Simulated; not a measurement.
# Si2SbH7: results and run times by method

Si2SbH7 (SMILES [SiH3][SbH][SiH3]) has 10 atoms, and is taken here as neutral and with spin multiplicity 3, which need not be its ground state. A run at the CCSD(T)/def2-SVP level (97 basis functions) finished in 3.8 min, on 1 thread of an Arm Neoverse V1. Every run below took under five minutes.

Neighbour distances: Si–Sb 2.57 Å, Sb–H 1.71 Å, Si–H 1.49 Å. Single points, computed with an electronic-structure code. Settings: def2-SVP (97 functions); unrestricted; core potential. Each one ran with 1 thread of an Arm Neoverse V1.

| Method | Energy (hartree) | Correlation energy (hartree) | Wall time | Notes |
| --- | --- | --- | --- | --- |
| SVWN5 | −820.32332 | – | 27 s |  |
| revPBE | −822.99990 | – | 49 s |  |
| r²SCAN | −823.11167 | – | 1.7 min |  |
| HF | −820.83585 | – | 35 s |  |
| B3LYP | −823.19797 | – | 75 s |  |
| CAM-B3LYP | −823.05392 | – | 50 s |  |
| PBE0 | −822.82891 | – | 81 s |  |
| MP2 | −821.15128 | −0.31543 | 25 s | 14 frozen orbitals |
| CCSD(T) | −821.22769 | −0.39184 | 3.8 min | 14 frozen orbitals |

No ratio to SVWN5 is drawn for the higher levels, because of different settings or searches for a lower state. MP2 gives 80 % of the correlation energy of CCSD(T).

The CCSD(T) run was launched with `dft run input.yaml --threads 1 --pin off --max-ram 2610MiB --events-out events.jsonl --progress --plain --runs-dir runs`.

Times are wall-clock times, each measured once on a host shared with other jobs, which makes it rough. The program was a development build of December 2026, and later builds may differ in speed. Unless noted, its times include a search for a lower state from other starts. Results belong to these settings; their convergence is not shown here.
